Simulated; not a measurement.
HfB at 2 levels of theory: results, times and hardware

The system is a crystal of composition HfB. A run at the r²SCAN level (4 atoms, 12×12×12 k mesh) finished in 57 s, on 1 thread of an Arm Neoverse V2. Every run below took under five minutes.

Cell: 4 atoms, space group Cmcm, edges of 4.912, 4.912 and 3.228 Å, angles of 90°, 90° and 138°, 13.02 Å³ per atom. Single points with forces and stress, run with an electronic-structure code. Settings: a 12×12×12 k mesh; no spin polarisation. Hardware for each run: 1 thread of an Arm Neoverse V2.

Method  Basis        Gap (eV)  Pressure (GPa)  Largest force (eV/Å)  Wall time  Notes
PBE     PAW, 420 eV  none      0.0             0.000                 91 s       also bands on a path, DOS, Bader charges and populations
r²SCAN  PAW, 500 eV  none      −1.7            0.037                 57 s

No cost ratio is given, since the runs differ in settings.

The r²SCAN run was launched with:
    dft run input.yaml --threads 1 --pin off --max-ram 2560MiB --backend cpu --events-out ev --progress --plain --runs-dir out

Each time is the wall time of a single run on a host shared with other jobs, which makes it rough. The times of the program are those of a development build of December 2026. The results hold for the settings shown, and need not be converged.
